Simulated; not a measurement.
How long does CCSD(T) take for CH4AlF2N?

CH4AlF2N has 9 atoms, and is taken here as neutral and with spin multiplicity 1. A run at the CCSD(T)/def2-TZVPP level (222 basis functions) took 14 s, on 8 threads of an Intel Xeon 6975P-C (Granite Rapids). Every run below took under a minute.

Neighbour distances include: Al–F 1.64 Å, Al–N 1.75 Å, C–N 1.45 Å, N–H 1.01 Å. The geometry need not be a minimum. Single points, computed with an electronic-structure code. Hardware for each run: 8 threads of an Intel Xeon 6975P-C (Granite Rapids).

Method     Basis                       Energy (hartree)  Correlation energy (hartree)  HOMO–LUMO gap (eV)  Wall time  Notes
LDA        def2-TZVPP (222 functions)  −534.55875        –                             –                   0.50 s
PBE-D4     def2-TZVPP (222 functions)  −537.26096        –                             –                   0.75 s
B97M-V     def2-TZVPP (222 functions)  −537.56677        –                             –                   2.1 s
r²SCAN-D4  def2-TZVPP (222 functions)  −537.54719        –                             –                   1.1 s
B3LYP-D4   def2-TZVPP (222 functions)  −537.74596        –                             –                   1.1 s
PBE0-D4    def2-TZVPP (222 functions)  −537.29248        –                             6.66                1.1 s
ωB97M-V    def2-TZVPP (222 functions)  −537.60407        –                             –                   2.1 s
PBE-QIDH   def2-TZVPP (222 functions)  −537.17049        –                             –                   1.6 s      9 frozen orbitals
MP2        def2-QZVPP (418 functions)  −536.84094        −1.04382                      –                   5.5 s      9 frozen orbitals
RPA@PBE    def2-TZVPP (222 functions)  −537.20811        −1.49043                      –                   1.6 s      9 frozen orbitals
CCSD(T)    def2-TZVPP (222 functions)  −536.78742        −1.01274                      –                   14 s       9 frozen orbitals

With matching settings and hardware, PBE-QIDH/def2-TZVPP took about 0.76 times as long as B97M-V/def2-TZVPP, RPA@PBE/def2-TZVPP about 0.78 times and CCSD(T)/def2-TZVPP about 6.6 times. A ratio under one can come from fewer iterations or a quieter host. No ratio to B97M-V/def2-TZVPP is drawn for MP2/def2-QZVPP, since the runs differ in settings.

The CCSD(T)/def2-TZVPP run was launched with:
    dft run in.yaml --threads 8 --pin off --events-out ev --progress --plain --max-ram 19148MiB

Each time is the wall time of a single run on a shared host, where other jobs can slow it. The program was a development build of December 2026, and later builds may differ in speed. Unless noted, its times include a search for a lower state from other starts. The results hold for the settings shown, and need not be converged.
